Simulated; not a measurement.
# Timings for Pb7SnTe8: PBEsol and HSE06

The system is a periodic cell of composition Pb7SnTe8. A run at the HSE06 level (64 atoms, 1×1×1 shifted k mesh) finished in 2.5 min, on one NVIDIA H100 GPU and 4 threads of an AMD EPYC 7R13 (Zen 3).

Cell: 64 atoms, edges of 12.854 Å, angles of 90°, 33.18 Å³ per atom. Single point with forces, populations and analysis of states, run with an electronic-structure code. Settings: plane waves to 420 eV with PAW; a 1×1×1 shifted k mesh; no spin polarisation; symmetry off. HSE06 took 2.5 min on one NVIDIA H100 GPU and 4 threads of an AMD EPYC 7R13 (Zen 3). Result: largest force 0.014 eV/Å.

At one k point in this cell, the results of HSE06 may be off.

Starting cell: 64 atoms, edges of 12.843 Å, angles of 90°, 33.10 Å³ per atom. Relaxation of the atoms and part of the cell, run with an electronic-structure code. Further output: populations. Settings: plane waves to 420 eV with PAW; a 1×1×1 shifted k mesh; no spin polarisation; symmetry off. PBEsol took 38 s on one NVIDIA H100 GPU and 4 threads of an AMD EPYC 7R13 (Zen 3). Result: relaxed volume 33.18 Å³/atom, gap 1.17 eV.

A busy host probably lengthened the run of PBEsol.

The HSE06 run was launched with `dft run in.yaml --threads 4 --pin off --max-ram 61750MiB --runs-dir r --events-out ev --progress --plain --backend cuda --devices 0, --max-vram 37GiB`.

Times are wall-clock times, each measured once on a host shared with other jobs, which makes it rough. Other jobs may have used the GPU too. The times of the program are those of a development build of December 2026. Gaps are read on the k mesh, which can miss the band edges. Results belong to these settings; their convergence is not shown here.
